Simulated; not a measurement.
# B3F3: results and run times by method

B3F3 has 6 atoms, and is taken here as neutral and with spin multiplicity 5, which need not be its ground state. A run at the CCSD(T)/def2-TZVPP level (186 basis functions) took 2.3 min, on 4 threads of an Intel Xeon Platinum 8259CL (Cascade Lake), building on an earlier run. Every run below took under five minutes.

Neighbour distances: B–F 1.31 to 1.34 Å, B–B 1.61 to 1.82 Å. Single points, computed with an electronic-structure code. Settings: unrestricted; no search from other starts. Each one ran with 4 threads of an Intel Xeon Platinum 8259CL (Cascade Lake).

| Method | Basis | Energy (hartree) | Correlation energy (hartree) | Wall time | Notes |
| --- | --- | --- | --- | --- | --- |
| PBE-D4 | def2-TZVP (186 functions) | −373.75290 | – | 1.9 s | started from an earlier run |
| revPBE-D4 | def2-TZVP (186 functions) | −374.03839 | – | 2.1 s | started from an earlier run |
| r²SCAN-D4 | def2-TZVP (186 functions) | −373.98686 | – | 3.3 s | started from an earlier run |
| HF | STO-3G (30 functions) | −367.10428 | – | 0.25 s |  |
| PBE0-D4 | def2-TZVP (186 functions) | −373.75901 | – | 3.3 s | started from an earlier run |
| B2PLYP | def2-TZVP (186 functions) | −373.90126 | – | 4.1 s | 6 frozen orbitals; started from an earlier run |
| MP2 | def2-TZVP (186 functions) | −373.42468 | −0.95744 | 2.9 s | 6 frozen orbitals; started from an earlier run |
| CCSD(T) | def2-TZVPP (186 functions) | −373.47540 | −1.00816 | 2.3 min | 6 frozen orbitals; started from an earlier run |

No ratio to PBE-D4/def2-TZVP is drawn for the higher levels, because of different settings or a start from an earlier run.

The CCSD(T)/def2-TZVPP run was launched with `dft run in.yaml --threads 4 --pin off --events-out ev --progress --plain --max-ram 8704MiB`.

Each time is the wall time of a single run on a shared host, where other jobs can slow it. The times of the program are those of a development build of December 2026. The results hold for the settings shown, and need not be converged.
